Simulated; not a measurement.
The cost of calculations on Cu4S3

Cu4S3 has 7 atoms, and is taken here as neutral and with spin multiplicity 1. A run at the MP2/def2-TZVP level (291 basis functions) needed 62 s, on 4 threads of an Arm Neoverse V2, building on an earlier run.

Neighbour distances: Cu–Cu 2.41 to 2.67 Å, Cu–S 2.16 to 2.27 Å. Single points, computed with an electronic-structure code. Settings: no search from other starts. Each one ran with 4 threads of an Arm Neoverse V2.

Method        Basis                      Energy (hartree)  Correlation energy (hartree)  HOMO–LUMO gap (eV)  Dipole (D)  Wall time  Notes
PBE-D4        def2-TZVP (291 functions)  −7755.52890       –                             –                   1.91        9.0 s      started from an earlier run; also forces
revPBE-D4     def2-TZVP (291 functions)  −7756.39576       –                             –                   –           7.5 s      started from an earlier run
r²SCAN-D4     def2-TZVP (291 functions)  −7756.86168       –                             0.01                –           22 s       started from an earlier run
HF            6-31G (147 functions)      −7747.06075       –                             4.35                –           6.0 s
B3LYP-D4      def2-TZVP (291 functions)  −7757.18877       –                             0.99                –           18 s       started from an earlier run
CAM-B3LYP-D4  def2-TZVP (291 functions)  −7757.35391       –                             2.93                –           28 s       started from an earlier run
PBE0-D4       def2-TZVP (291 functions)  −7755.54740       –                             1.23                –           20 s       started from an earlier run
MP2           def2-TZVP (291 functions)  −7750.84921       −2.46526                      –                   –           62 s       51 frozen orbitals; started from an earlier run

No ratio to PBE-D4/def2-TZVP is drawn for the higher levels, since the runs differ in settings.

The MP2/def2-TZVP run was launched with:
    dft run in.yaml --threads 4 --pin off --events-out ev --progress --plain --max-ram 4787MiB

Each time is the wall time of a single run on a host shared with other jobs, which makes it rough. The times of the program are those of a development build of December 2026. Results belong to these settings; their convergence is not shown here.
